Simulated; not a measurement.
# The cost of calculations on C2H5OSi

C2H5OSi has 9 atoms, and is taken here with a charge of +1 and with spin multiplicity 1. A run at the CCSD(T)/def2-TZVPP level (205 basis functions) needed 22 s, on 2 threads of an AMD EPYC 9R45 (Zen 5).

Neighbour distances include: Si–O 1.59 Å, Si–C 1.81 Å, C–O 1.29 Å, Si–H 1.47 Å. Single points, run with an electronic-structure code. Settings: def2-TZVPP (205 functions). Each run used 2 threads of an AMD EPYC 9R45 (Zen 5).

| Method | Energy (hartree) | Correlation energy (hartree) | HOMO–LUMO gap (eV) | Wall time | Notes |
| --- | --- | --- | --- | --- | --- |
| PBE-D4 | −443.29098 | – | – | 0.85 s |  |
| r²SCAN-D4 | −443.50848 | – | – | 1.5 s |  |
| B3LYP-D4 | −443.65731 | – | – | 1.1 s |  |
| PBE0-D4 | −443.32018 | – | 3.83 | 1.2 s |  |
| ωB97M-V | −443.53735 | – | – | 3.0 s |  |
| CCSD(T) | −442.86748 | −0.70294 | – | 22 s | 8 frozen orbitals |

With matching settings and hardware, ωB97M-V took about 2.0 times as long as r²SCAN-D4, and CCSD(T) about 14 times.

The CCSD(T) run was launched with `dft run in.yaml --threads 2 --pin off --events-out ev --progress --plain --max-ram 4352MiB`.

Each time is the wall time of a single run on a shared host, where other jobs can slow it. The program was a development build of December 2026, and later builds may differ in speed. Unless noted, its times include a search for a lower state from other starts. The results hold for the settings shown, and need not be converged.
